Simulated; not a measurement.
Timings for Sr2Se: PBE, CCSD(T) and more

Sr2Se has 3 atoms, and is taken here as neutral and with spin multiplicity 3, which need not be its ground state. A run at the CCSD(T)/def2-TZVPP level (128 basis functions) took 17 s, on 4 threads of an Arm Neoverse V1, building on an earlier run. Every run below took under a minute.

Neighbour distances: Sr–Se 2.77 Å. Single points, computed with an electronic-structure code. Settings: unrestricted; no search from other starts. Each run used 4 threads of an Arm Neoverse V1.

Method      Basis                       Energy (hartree)  Correlation energy (hartree)  Wall time  Notes
BLYP-D4     def2-TZVP (114 functions)   −2463.02707       –                             2.3 s      core potential; started from an earlier run
PBE-D4      def2-TZVP (114 functions)   −2462.68971       –                             2.0 s      core potential; started from an earlier run
r²SCAN-D4   def2-TZVP (114 functions)   −2463.06231       –                             6.0 s      core potential; started from an earlier run
HF          STO-3G (62 functions)       −8571.83844       –                             0.50 s
LC-ωPBE     def2-TZVP (114 functions)   −2462.74805       –                             3.1 s      core potential; started from an earlier run
r²SCAN0-D4  def2-TZVP (114 functions)   −2463.01862       –                             6.0 s      core potential; started from an earlier run
r²SCANh-D4  def2-TZVP (114 functions)   −2463.04461       –                             6.0 s      core potential; started from an earlier run
B2PLYP      def2-TZVP (114 functions)   −2462.51372       –                             3.9 s      9 frozen orbitals; core potential; started from an earlier run
MP2         def2-TZVP (114 functions)   −2461.24127       −0.57697                      1.1 s      9 frozen orbitals; core potential; started from an earlier run
RPA@PBE     def2-TZVP (114 functions)   −2461.51040       −0.88306                      3.3 s      9 frozen orbitals; core potential; started from an earlier run
CCSD(T)     def2-TZVPP (128 functions)  −2461.37321       −0.70803                      17 s       9 frozen orbitals; core potential; started from an earlier run

No ratio to PBE-D4/def2-TZVP is drawn for the higher levels, because of different settings or a start from an earlier run.

The CCSD(T)/def2-TZVPP run was launched with:
    dft run in.yaml --threads 4 --pin off --events-out ev --progress --plain --max-ram 3916MiB

Each time is the wall time of a single run on a shared host, where other jobs can slow it. The program was a development build of December 2026, and later builds may differ in speed. Results belong to these settings; their convergence is not shown here.
